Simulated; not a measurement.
# How long does CCSD(T) take for PF2?

PF2 has 3 atoms, and is taken here with a charge of +1 and with spin multiplicity 5, which need not be its ground state. A run at the CCSD(T)/def2-QZVPP level (184 basis functions) finished in 5.6 min, on 4 threads of an Arm Neoverse V2.

Neighbour distances: P–F 1.64 Å. Single points, run with an electronic-structure code. Settings: unrestricted.

| Method | Basis | Energy (hartree) | Correlation energy (hartree) | Wall time | Hardware | Notes |
| --- | --- | --- | --- | --- | --- | --- |
| LDA | cc-pVDZ (46 functions) | −537.82143 | – | 1.4 s | 1 thread, Arm Neoverse V1 |  |
| PBE | cc-pVDZ (46 functions) | −540.03325 | – | 2.9 s | 1 thread, Arm Neoverse V1 |  |
| B97M-V | cc-pVDZ (46 functions) | −540.19763 | – | 13 s | 1 thread, Arm Neoverse V1 |  |
| r²SCAN | cc-pVDZ (46 functions) | −540.26805 | – | 13 s | 1 thread, Arm Neoverse V1 |  |
| HF | cc-pVDZ (46 functions) | −539.01667 | – | 0.78 s | 1 thread, Arm Neoverse V1 |  |
| B3LYP | cc-pVDZ (46 functions) | −540.36434 | – | 1.8 s | 1 thread, Arm Neoverse V1 |  |
| PBE0 | cc-pVDZ (46 functions) | −540.03572 | – | 2.3 s | 1 thread, Arm Neoverse V1 |  |
| ωB97M-V | cc-pVDZ (46 functions) | −540.25658 | – | 19 s | 1 thread, Arm Neoverse V1 |  |
| B2PLYP | cc-pVDZ (46 functions) | −540.06333 | – | 3.8 s | 1 thread, Arm Neoverse V1 | 7 frozen orbitals |
| RPA@PBE | cc-pVDZ (46 functions) | −539.66862 | −0.76620 | 4.8 s | 1 thread, Arm Neoverse V1 | 7 frozen orbitals |
| CCSD(T) | cc-pVDZ (46 functions) | −539.43268 | −0.41602 | 11 s | 1 thread, Arm Neoverse V1 | 7 frozen orbitals |
| CCSD(T) | def2-TZVPP (104 functions) | −539.68249 | −0.55604 | 21 s | 1 × NVIDIA H100 + 2 threads, AMD EPYC 7R13 (Zen 3) | 7 frozen orbitals |
| CCSD(T) | def2-QZVPP (184 functions) | −539.75324 | −0.60722 | 5.6 min | 4 threads, Arm Neoverse V2 | 7 frozen orbitals |

No ratio to PBE/cc-pVDZ is drawn for the higher levels, because of different hardware or settings or searches for a lower state.

The CCSD(T)/def2-QZVPP run was launched with `dft run in.yaml --threads 4 --pin off --events-out ev --progress --plain --max-ram 9574MiB`.

Times are wall-clock times, each measured once on a shared host, where other jobs can slow it. Other jobs may have used the GPU too. The program was a development build of December 2026, and later builds may differ in speed. Unless noted, its times include a search for a lower state from other starts. Results belong to these settings; their convergence is not shown here.
